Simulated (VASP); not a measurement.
# Cu16O7F: results and run times by method

The system is a supercell of composition Cu16O7F. A run at the r²SCAN level (24 atoms, 3×3×3 k mesh) needed 5.7 min in VASP, on one NVIDIA H100 GPU and 4 MPI ranks on an AMD EPYC 7R13 (Zen 3).

Cell: 24 atoms, edges of 7.379 Å, angles of 109.5°, 12.88 Å³ per atom. Single points with forces, stress and populations, computed with VASP 6.6.1. Settings: a 3×3×3 k mesh; spin-polarised.

| Method | Basis | Gap (eV) | Pressure (GPa) | Largest force (eV/Å) | Wall time | Hardware | Notes |
| --- | --- | --- | --- | --- | --- | --- | --- |
| PBE | PAW (Cu, F, O), 520 eV | none | 7.5 | 0.027 | 18 min | 1 MPI rank, Intel Xeon (Emerald Rapids) |  |
| r²SCAN | PAW (Cu, F, O), 580 eV | none | 3.2 | 0.026 | 5.7 min | 1 × NVIDIA H100 + 4 MPI ranks, AMD EPYC 7R13 (Zen 3) | also field gradients |

No ratio is drawn from the two times, since the runs differ in hardware and settings. The time of r²SCAN includes a first step with PBE, which took 2.6 min.

Each step of the r²SCAN run was launched with `mpirun -np 4 vasp_std > vasp.out`.

Times are wall-clock times, each measured once on a shared host, where other jobs can slow it. Other jobs may have used the GPU too. Results belong to these settings; their convergence is not shown here.
